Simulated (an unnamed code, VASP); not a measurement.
# How long does r²SCAN take for W2O3?

The system is a crystal of composition W2O3. A run at the r²SCAN level (10 atoms, 7×7×7 k mesh) took 30 min in VASP, with 1 MPI rank on a virtual AMD Turin.

Starting cell: 10 atoms, space group R-3c, edges of 6.366 Å, angles of 42.8°, 10.80 Å³ per atom. Relaxation of cell and atoms, run with the unnamed code. Further output: fields on a grid. Settings: plane waves to 420 eV with PAW; a 12×12×12 k mesh; no spin polarisation; PBE. Result: relaxed volume 10.81 Å³/atom, no gap.

Another cell: 10 atoms, space group R-3c, edges of 5.067, 5.067 and 5.483 Å, angles of 117.5°, 117.5° and 60°, 10.31 Å³ per atom. Single point with forces, stress and fields on a grid, computed with VASP 6.6.1. Settings: plane waves to 520 eV with PAW (O, W_sv); a 7×7×7 k mesh; no spin polarisation. r²SCAN took 30 min with 1 MPI rank on a virtual AMD Turin. Result: no gap, pressure 33.8 GPa, largest force 2.298 eV/Å.

The forces show that the atoms are well away from equilibrium. The time of r²SCAN includes a first step with PBE, which took 5.5 min. A busy host probably lengthened the run of r²SCAN.

Each step of the r²SCAN run was launched with `mpirun -np 1 vasp_std > vasp.out`.

Each time is the wall time of a single run on a host shared with other jobs, which makes it rough. Results belong to these settings; their convergence is not shown here.
